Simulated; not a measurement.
What PBE and r²SCAN cost for LiGe

The system is a crystal of composition LiGe. A relaxation of cell and atoms at the r²SCAN level (16 atoms, 8×8×8 k mesh) finished in 4.9 min, on 4 threads of an Arm Neoverse V1.

Starting cell: 16 atoms, space group I4_1/a, edges of 7.457 Å, angles of 98.5°, 98.5° and 134.7°, 17.00 Å³ per atom. Relaxations of cell and atoms, computed with an electronic-structure code. Settings: an 8×8×8 k mesh; no spin polarisation.

Method  Basis        Relaxed volume (Å³/atom)  Gap (eV)  Wall time  Hardware
PBE     PAW, 420 eV  17.49                     none      19 min     1 thread, Intel Xeon at 2.5 GHz (Skylake/Cascade Lake)
r²SCAN  PAW, 500 eV  17.08                     none      4.9 min    4 threads, Arm Neoverse V1

No cost ratio is given, since the runs differ in hardware and settings.

The r²SCAN run was launched with:
    dft run input.yaml --threads 4 --pin off --max-ram 8192MiB --backend cpu --events-out ev --progress --plain --runs-dir out

Each time is the wall time of a single run on a shared host, where other jobs can slow it. The times of the program are those of a development build of December 2026. The results hold for the settings shown, and need not be converged.
